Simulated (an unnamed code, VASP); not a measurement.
# How long does r²SCAN take for Ba2ZnSe3?

The system is a crystal of composition Ba2ZnSe3. A relaxation of cell and atoms at the r²SCAN+rVV10 level (6 atoms, 6×6×2 k mesh) finished in 61 s in the unnamed code, on 2 threads of an AMD EPYC 7R13 (Zen 3).

Starting cell: 6 atoms, space group P-3m1, edges of 4.359, 4.359 and 10.451 Å, angles of 90°, 90° and 120°, 28.66 Å³ per atom. Relaxation of cell and atoms, run with the unnamed code. Settings: plane waves to 500 eV with PAW; a 6×6×2 k mesh; no spin polarisation. r²SCAN+rVV10 took 61 s on 2 threads of an AMD EPYC 7R13 (Zen 3). Result: relaxed volume 29.38 Å³/atom, gap 1.54 eV.

The cell is the same as at the start above. Single point with forces and stress, run with VASP 6.6.1. Settings: plane waves to 500 eV with PAW (Ba_sv, Se, Zn); a 6×6×2 k mesh; no spin polarisation. PBEsol result: gap 0.95 eV, pressure 0.6 GPa, largest force 0.079 eV/Å.

The r²SCAN+rVV10 run was launched with `dft run input.yaml --threads 2 --pin off --max-ram 29491MiB --backend cpu --events-out ev --progress --plain --runs-dir out`.

Times are wall-clock times, each measured once on a host shared with other jobs, which makes it rough. The times of the unnamed code are those of a development build of December 2026. Gaps are read on the k mesh, which can miss the band edges. Results belong to these settings; their convergence is not shown here.
